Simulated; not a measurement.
# Ta4NiO11 at 2 levels of theory: results, times and hardware

The system is a crystal of composition Ta4NiO11. A run at the r²SCAN level (16 atoms, 6×6×4 k mesh) needed 2.5 min, on 1 thread of an Intel Xeon Platinum 8259CL (Cascade Lake). Every run below took under ten minutes.

Cell: 16 atoms, space group P2/m, edges of 4.771, 5.825 and 7.518 Å, angles of 90°, 105.3° and 90°, 12.60 Å³ per atom. Single points with forces and stress, computed with an electronic-structure code. Settings: a 6×6×4 k mesh; no spin polarisation. Hardware for each run: 1 thread of an Intel Xeon Platinum 8259CL (Cascade Lake).
- PBE (plane waves to 420 eV with PAW; also bands on a path, DOS, populations and fields on a grid): 4.9 min; gap 0.81 eV, pressure 0.0 GPa, largest force 0.008 eV/Å
- r²SCAN (plane waves to 500 eV with PAW): 2.5 min; gap 1.22 eV, pressure −5.6 GPa, largest force 0.408 eV/Å

No ratio is drawn from the two times, since the runs differ in settings.

The r²SCAN run was launched with `dft run input.yaml --threads 1 --pin off --max-ram 2816MiB --backend cpu --events-out ev --progress --plain --runs-dir out`.

Each time is the wall time of a single run on a host shared with other jobs, which makes it rough. The times of the program are those of a development build of December 2026. Gaps are read on the k mesh, which can miss the band edges. Results belong to these settings; their convergence is not shown here.
